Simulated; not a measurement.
# Be2IrCo at 2 levels of theory: results, times and hardware

The system is a crystal of composition Be2IrCo. A relaxation of cell and atoms at the r²SCAN level (4 atoms, 14×14×14 k mesh) finished in 2.5 min, on 1 thread of an Arm Neoverse V1.

Starting cell: 4 atoms, space group Fm-3m, edges of 3.814 Å, angles of 60°, 9.81 Å³ per atom. Relaxations of cell and atoms, run with an electronic-structure code. Further output: populations. Settings: a 14×14×14 k mesh; spin-polarised. Hardware for each run: 1 thread of an Arm Neoverse V1.

| Method | Basis | Relaxed volume (Å³/atom) | Gap (eV) | Net moment (μB) | Wall time |
| --- | --- | --- | --- | --- | --- |
| PBE | PAW, 420 eV | 9.93 | none | 0.63 | 67 s |
| r²SCAN | PAW, 500 eV | 9.75 | none | 0.77 | 2.5 min |

No ratio is drawn from the two times, since the runs differ in settings.

The r²SCAN run was launched with `dft run input.yaml --threads 1 --pin off --max-ram 2560MiB --backend cpu --events-out ev --progress --plain --runs-dir out`.

Each time is the wall time of a single run on a shared host, where other jobs can slow it. The times of the program are those of a development build of December 2026. With spin, its times can include a search for a lower state. Some runs may not have reached the lowest state. Results belong to these settings; their convergence is not shown here.
